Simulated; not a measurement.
The cost of calculations on C2H9GeN

C2H9GeN (SMILES CN[CH2][GeH3]) has 13 atoms, and is taken here as neutral and with spin multiplicity 1. A run at the CCSD(T)/def2-TZVPP level (267 basis functions) finished in 5.4 min, on 4 threads of an Arm Neoverse V1. Every run below took under ten minutes.

Neighbour distances include: Ge–C 1.96 Å, C–N 1.45 Å, Ge–H 1.54 Å, N–H 1.01 Å. Single points, computed with an electronic-structure code. Each run used 4 threads of an Arm Neoverse V1.

Method     Basis                       Energy (hartree)  Correlation energy (hartree)  HOMO–LUMO gap (eV)  Dipole (D)  Wall time  Notes
PBE-D4     def2-TZVPP (267 functions)  −2212.91202       –                             5.10                1.17        3.1 s      also forces
r²SCAN-D4  def2-TZVPP (267 functions)  −2213.31708       –                             5.89                1.19        6.5 s      also forces
B3LYP-D4   def2-TZVPP (267 functions)  −2213.47994       –                             6.81                1.20        6.5 s      also forces
PBE0-D4    def2-TZVPP (267 functions)  −2212.98831       –                             7.31                –           4.1 s
ωB97X-V    def2-TZVPP (267 functions)  −2213.18083       –                             11.63               –           11 s
B2PLYP     def2-TZVPP (267 functions)  −2212.91381       –                             –                   –           7.5 s      12 frozen orbitals
MP2        def2-QZVPP (530 functions)  −2212.00277       −1.13738                      –                   –           37 s       12 frozen orbitals
CCSD(T)    def2-TZVPP (267 functions)  −2211.72829       −0.91178                      –                   –           5.4 min    12 frozen orbitals

At the same numerical settings on the same kind of machine, r²SCAN-D4/def2-TZVPP took about 2.1 times as long as PBE-D4/def2-TZVPP, and B3LYP-D4/def2-TZVPP about 2.1 times. No ratio to PBE-D4/def2-TZVPP is drawn for the other higher levels, since the runs differ in settings.

The CCSD(T)/def2-TZVPP run was launched with:
    dft run in.yaml --threads 4 --pin off --events-out ev --progress --plain --max-ram 10444MiB

Times are wall-clock times, each measured once on a shared host, where other jobs can slow it. The program was a development build of December 2026, and later builds may differ in speed. Unless noted, its times include a search for a lower state from other starts. The results hold for the settings shown, and need not be converged.
